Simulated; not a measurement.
# What HF and r²SCAN cost for C4H8BFO

C4H8BFO (SMILES BC1CC(F)CO1) has 15 atoms, and is taken here as neutral and with spin multiplicity 1. A run at the r²SCAN-D4/def2-SVP level (138 basis functions) needed 6.0 s, on 2 threads of an AMD EPYC (Zen 3). Every run below took under ten seconds.

Neighbour distances include: C–F 1.38 Å, C–O 1.41 to 1.43 Å, C–C 1.53 to 1.54 Å, B–C 1.57 Å. Single points, run with an electronic-structure code. Each one ran with 2 threads of an AMD EPYC (Zen 3).
- r²SCAN-D4 (def2-SVP, 138 functions; no search from other starts): 6.0 s; energy −356.64178 hartree, HOMO–LUMO gap 3.98 eV
- HF (STO-3G, 43 functions): 0.70 s; energy −350.53798 hartree

No cost ratio is given, since the runs differ in settings.

The r²SCAN-D4/def2-SVP run was launched with `dft run input.yaml --threads 2 --pin off --max-ram 5220MiB --events-out events.jsonl --progress --plain --runs-dir runs`.

Each time is the wall time of a single run on a shared host, where other jobs can slow it. The program was a development build of December 2026, and later builds may differ in speed. Unless noted, its times include a search for a lower state from other starts. Results belong to these settings; their convergence is not shown here.
